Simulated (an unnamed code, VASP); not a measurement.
# What PBE and HSE06 cost for InSb3

The system is a crystal of composition InSb3. A relaxation of cell and atoms at the HSE06 level (4 atoms, 4×4×4 k mesh) took 67 s in the unnamed code, on one NVIDIA H100 GPU and 2 threads of an AMD EPYC 7R13 (Zen 3).

Starting cell: 4 atoms, space group Pm-3m, edges of 4.806 Å, angles of 90°, 27.76 Å³ per atom. Relaxations of cell and atoms, computed with the unnamed code. Settings: no spin polarisation.

| Method | Basis | k mesh | Relaxed volume (Å³/atom) | Gap (eV) | Wall time | Hardware |
| --- | --- | --- | --- | --- | --- | --- |
| PBE | PAW, 420 eV | 6×6×6 | 27.85 | none | 11 s | 2 threads, Arm Neoverse V1 |
| r²SCAN | PAW, 500 eV | 6×6×6 | 27.46 | none | 7.1 s | 2 threads, AMD EPYC 9R45 (Zen 5) |
| HSE06 | PAW, 420 eV | 4×4×4 | 27.22 | none | 67 s | 1 × NVIDIA H100 + 2 threads, AMD EPYC 7R13 (Zen 3) |
| PBE0 | PAW, 420 eV | 4×4×4 | 27.23 | none | 69 s | 1 × NVIDIA H100 + 2 threads, AMD EPYC 7R13 (Zen 3) |

No ratio to PBE is drawn for r²SCAN, HSE06 or PBE0, since the runs differ in hardware and settings.

The cell is the same as at the start above. Single points, run with VASP 6.6.1. Settings: no spin polarisation.

| Method | Basis | k mesh | Gap (eV) | Pressure (GPa) | Hardware | Notes |
| --- | --- | --- | --- | --- | --- | --- |
| PBE | PAW (In_d, Sb), 520 eV | 6×6×6 | none | 0.1 | 1 MPI rank, Intel Xeon 6975P-C (Granite Rapids) | also fields on a grid |
| r²SCAN | PAW (In_d, Sb), 520 eV | 6×6×6 | none | −0.6 | 1 MPI rank, Intel Xeon 6975P-C (Granite Rapids) | also fields on a grid |
| PBE0 | PAW (In_d, Sb), 400 eV | 4×4×4 | none | −2.0 | 1 MPI rank, Intel Xeon Platinum 8488C (Sapphire Rapids) |  |

Each step of the PBE0 (VASP) run was launched with `mpirun -np 1 vasp_std > vasp.out`.

Each time is the wall time of a single run on a host shared with other jobs, which makes it rough. Other jobs may have used the GPU too. The times of the unnamed code are those of a development build of December 2026. The results hold for the settings shown, and need not be converged.
